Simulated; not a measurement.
# How long does PBE0 take for CH3CuN?

CH3CuN (SMILES C=[N][CuH-]) has 6 atoms, and is taken here with a charge of −1 and with spin multiplicity 3, which need not be its ground state. A run at the PBE0/def2-TZVPD level (149 basis functions) needed 30 s, on 1 thread of an AMD EPYC (Zen 3).

Neighbour distances: Cu–N 1.84 Å, C–N 1.26 Å, Cu–H 1.54 Å, C–H 1.14 Å. Single point, run with an electronic-structure code. Settings: def2-TZVPD (149 functions); unrestricted. PBE0 took 30 s on 1 thread of an AMD EPYC (Zen 3). Result: energy −1734.78354 hartree.

Another geometry was used too. Neighbour distances: Cu–N 1.77 Å, C–N 1.23 Å, Cu–H 1.49 Å, C–H 1.12 to 1.13 Å. Single point, run with an electronic-structure code. Settings: def2-SVPD (98 functions); unrestricted; no search from other starts. r²SCAN-D4 took 16 s on 1 thread of an AMD EPYC (Zen 3). Result: energy −1734.74541 hartree.

The PBE0/def2-TZVPD run was launched with `dft run input.yaml --threads 1 --pin off --max-ram 2610MiB --events-out events.jsonl --progress --plain --runs-dir runs`.

Times are wall-clock times, each measured once on a shared host, where other jobs can slow it. The program was a development build of December 2026, and later builds may differ in speed. Unless noted, its times include a search for a lower state from other starts. The results hold for the settings shown, and need not be converged.
